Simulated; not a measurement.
# CH4BO2: results and run times by method

CH4BO2 (SMILES B=O.C=[OH+]) has 8 atoms, and is taken here with a charge of +1 and with spin multiplicity 1. A run at the r²SCAN-D4/def2-SVP level (76 basis functions) needed 1.1 s, on 2 threads of an Arm Neoverse V1. Every run below took under ten seconds.

Neighbour distances include: C–O 1.26 Å, B–O 1.17 Å, O–H 0.98 Å, C–H 1.09 Å. No bond of normal length joins CH3O and BHO, which come within 1.62 Å. Single points, run with an electronic-structure code. Each run used 2 threads of an Arm Neoverse V1.

| Method | Basis | Energy (hartree) | Wall time | Notes |
| --- | --- | --- | --- | --- |
| r²SCAN-D4 | def2-SVP (76 functions) | −215.18277 | 1.1 s | no search from other starts |
| HF | STO-3G (24 functions) | −211.50326 | 0.08 s |  |

No ratio is drawn from the two times, since the runs differ in settings.

The r²SCAN-D4/def2-SVP run was launched with `dft run input.yaml --threads 2 --pin off --max-ram 4350MiB --events-out events.jsonl --progress --plain --runs-dir runs`.

Each time is the wall time of a single run on a shared host, where other jobs can slow it. The program was a development build of December 2026, and later builds may differ in speed. Unless noted, its times include a search for a lower state from other starts. The results hold for the settings shown, and need not be converged.
